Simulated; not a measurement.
What HF and r²SCAN cost for C4H2ClNO3

C4H2ClNO3 (SMILES O=C(O)c1oncc1Cl) has 11 atoms, and is taken here as neutral and with spin multiplicity 1. A run at the r²SCAN-D4/def2-SVP level (140 basis functions) finished in 1.6 s, on 4 threads of an Arm Neoverse V2. Every run below took under ten seconds.

Neighbour distances include: C–Cl 1.69 Å, N–O 1.34 Å, C–O 1.20 to 1.34 Å, C–N 1.30 Å. Single points, run with an electronic-structure code. Hardware for each run: 4 threads of an Arm Neoverse V2.

Method     Basis                     Energy (hartree)  Wall time  Notes
r²SCAN-D4  def2-SVP (140 functions)  −893.48529        1.6 s      no search from other starts
HF         STO-3G (51 functions)     −880.55854        0.18 s

No ratio is drawn from the two times, since the runs differ in settings.

The r²SCAN-D4/def2-SVP run was launched with:
    dft run input.yaml --threads 4 --pin off --max-ram 7830MiB --events-out events.jsonl --progress --plain --runs-dir runs

Each time is the wall time of a single run on a host shared with other jobs, which makes it rough. The times of the program are those of a development build of December 2026. Unless noted, its times include a search for a lower state from other starts. The results hold for the settings shown, and need not be converged.
